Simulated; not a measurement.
# C6H7GeN: results and run times by method

C6H7GeN (SMILES C#Cc1cc[c]([GeH3])[nH]1) has 15 atoms, and is taken here as neutral and with spin multiplicity 1. A run at the CCSD(T)/def2-SVP level (165 basis functions) finished in 2.4 min, on 2 threads of an Intel Xeon at 2.5 GHz (Skylake/Cascade Lake).

Neighbour distances include: Ge–C 1.94 Å, C–N 1.37 to 1.38 Å, C–C 1.22 to 1.42 Å, Ge–H 1.54 Å. Single points, run with an electronic-structure code. Each run used 2 threads of an Intel Xeon at 2.5 GHz (Skylake/Cascade Lake).

| Method | Basis | Energy (hartree) | Correlation energy (hartree) | Wall time | Notes |
| --- | --- | --- | --- | --- | --- |
| MP2 | def2-TZVPP (363 functions) | −2362.51745 | −1.40069 | 51 s | 16 frozen orbitals |
| CCSD(T) | def2-SVP (165 functions) | −2361.80062 | −1.26108 | 2.4 min | 16 frozen orbitals |

No cost ratio is given, since the runs differ in settings.

Another geometry was used too. Neighbour distances include: Ge–C 1.93 Å, C–N 1.36 Å, C–C 1.20 to 1.40 Å, Ge–H 1.49 to 1.50 Å. Single point, computed with an electronic-structure code. Settings: def2-SVP (165 functions); no search from other starts. r²SCAN-D4 took 7.2 s on 2 threads of an Intel Xeon at 2.5 GHz (Skylake/Cascade Lake). Result: energy −2363.87811 hartree, HOMO–LUMO gap 4.23 eV.

The CCSD(T)/def2-SVP run was launched with `dft run input.yaml --threads 2 --pin off --max-ram 5220MiB --events-out events.jsonl --progress --plain --runs-dir runs`.

Times are wall-clock times, each measured once on a shared host, where other jobs can slow it. The times of the program are those of a development build of December 2026. Unless noted, its times include a search for a lower state from other starts. The results hold for the settings shown, and need not be converged.
